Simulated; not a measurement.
# How long does RPA@PBE take for C10H10Br4N2V?

C10H10Br4N2V has 27 atoms, and is taken here as neutral and with spin multiplicity 2. A run at the RPA@PBE/def2-SVP level (377 basis functions) needed 11 s, on one NVIDIA H100 GPU and 2 threads of an AMD EPYC 7R13 (Zen 3), building on an earlier run. Every run below took under five minutes.

Neighbour distances include: V–Br 2.44 Å, V–N 2.16 to 2.19 Å, C–N 1.35 Å, C–C 1.40 Å. Single points, computed with an electronic-structure code. Settings: unrestricted. Hardware for each run: one NVIDIA H100 GPU and 2 threads of an AMD EPYC 7R13 (Zen 3).

| Method | Basis | Energy (hartree) | Correlation energy (hartree) | Dipole (D) | Wall time | Notes |
| --- | --- | --- | --- | --- | --- | --- |
| PBE-D4 | def2-SVP (377 functions) | −11733.40190 | – | – | 7.5 s | no search from other starts; started from an earlier run |
| r²SCAN-D4 | def2-TZVP (669 functions) | −11737.29387 | – | – | 13 s | no search from other starts; density fitting; started from an earlier run |
| HF | STO-3G (160 functions) | −11599.49189 | – | – | 4.6 s | no search from other starts |
| PBE0-D4 | def2-SVP (377 functions) | −11733.77409 | – | – | 8.5 s | no search from other starts; started from an earlier run |
| ωB97M-V | cc-pVTZ (740 functions) | −11736.92262 | – | 0.10 | 76 s | density fitting; also forces |
| MP2 | def2-SVP (377 functions) | −11727.20519 | −2.84209 | – | 14 s | 53 frozen orbitals; no search from other starts; started from an earlier run |
| RPA@PBE | def2-SVP (377 functions) | −11728.57671 | −4.46329 | – | 11 s | 53 frozen orbitals; no search from other starts; started from an earlier run |

No ratio to PBE-D4/def2-SVP is drawn for the higher levels, because of different settings or a start from an earlier run. ⟨S²⟩ of the unrestricted determinant reaches 2.69, against 0.75 for a pure spin state.

The RPA@PBE/def2-SVP run was launched with `dft run in.yaml --threads 2 --pin off --events-out ev --progress --plain --max-ram 22528MiB --backend cuda --devices 0, --max-vram 18GiB`.

Times are wall-clock times, each measured once on a host shared with other jobs, which makes it rough. Other jobs may have used the GPU too. The times of the program are those of a development build of December 2026. Unless noted, its times include a search for a lower state from other starts. Results belong to these settings; their convergence is not shown here.
